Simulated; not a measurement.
# InAl3N4: results and run times by method

The system is a crystal of composition InAl3N4. A run at the r²SCAN level (16 atoms, 4×4×6 k mesh) finished in 1.9 min, on 1 thread of an Intel Xeon at 2.5 GHz (Skylake/Cascade Lake). Every run below took under ten minutes.

Cell: 16 atoms, space group Pmn2_1, edges of 6.466, 5.589 and 5.224 Å, angles of 90°, 11.80 Å³ per atom. Single points with forces and stress, run with an electronic-structure code. Settings: a 4×4×6 k mesh; no spin polarisation. Hardware for each run: 1 thread of an Intel Xeon at 2.5 GHz (Skylake/Cascade Lake).

| Method | Basis | Gap (eV) | Pressure (GPa) | Largest force (eV/Å) | Wall time | Notes |
| --- | --- | --- | --- | --- | --- | --- |
| PBE | PAW, 420 eV | 2.52 | 0.0 | 0.002 | 8.2 min | also bands on a path, DOS, populations and fields on a grid |
| r²SCAN | PAW, 500 eV | 2.99 | −4.4 | 0.057 | 1.9 min |  |

No cost ratio is given, since the runs differ in settings.

The r²SCAN run was launched with `dft run input.yaml --threads 1 --pin off --max-ram 2560MiB --backend cpu --events-out ev --progress --plain --runs-dir out`.

Each time is the wall time of a single run on a shared host, where other jobs can slow it. The times of the program are those of a development build of December 2026. Gaps are read on the k mesh, which can miss the band edges. The results hold for the settings shown, and need not be converged.
